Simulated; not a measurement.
# The cost of calculations on Ag2O3

The system is a crystal of composition Ag2O3. A run at the r²SCAN level (5 atoms, 10×10×10 k mesh) took 89 s, on 1 thread of an Intel Xeon at 2.5 GHz (Skylake/Cascade Lake). Every run below took under five minutes.

Starting cell: 5 atoms, space group Immm, edges of 4.783 Å, angles of 135.3°, 103.3° and 93.5°, 14.17 Å³ per atom. Relaxation of cell and atoms, computed with an electronic-structure code. Settings: plane waves to 420 eV with PAW; a 6×6×6 k mesh; no spin polarisation. PBE took 2.3 min on 1 thread of an Intel Xeon at 2.5 GHz (Skylake/Cascade Lake). Result: relaxed volume 15.47 Å³/atom, no gap.

Another cell: 5 atoms, space group Immm, edges of 5.067 Å, angles of 138.4°, 96.1° and 98.4°, 16.13 Å³ per atom. Single point with forces and stress, run with an electronic-structure code. Settings: plane waves to 500 eV with PAW; a 10×10×10 k mesh; no spin polarisation. r²SCAN took 89 s on 1 thread of an Intel Xeon at 2.5 GHz (Skylake/Cascade Lake). Result: no gap, pressure −3.8 GPa, largest force 0.145 eV/Å.

The r²SCAN run was launched with `dft run input.yaml --threads 1 --pin off --max-ram 2560MiB --backend cpu --events-out ev --progress --plain --runs-dir out`.

Each time is the wall time of a single run on a shared host, where other jobs can slow it. The program was a development build of December 2026, and later builds may differ in speed. Results belong to these settings; their convergence is not shown here.
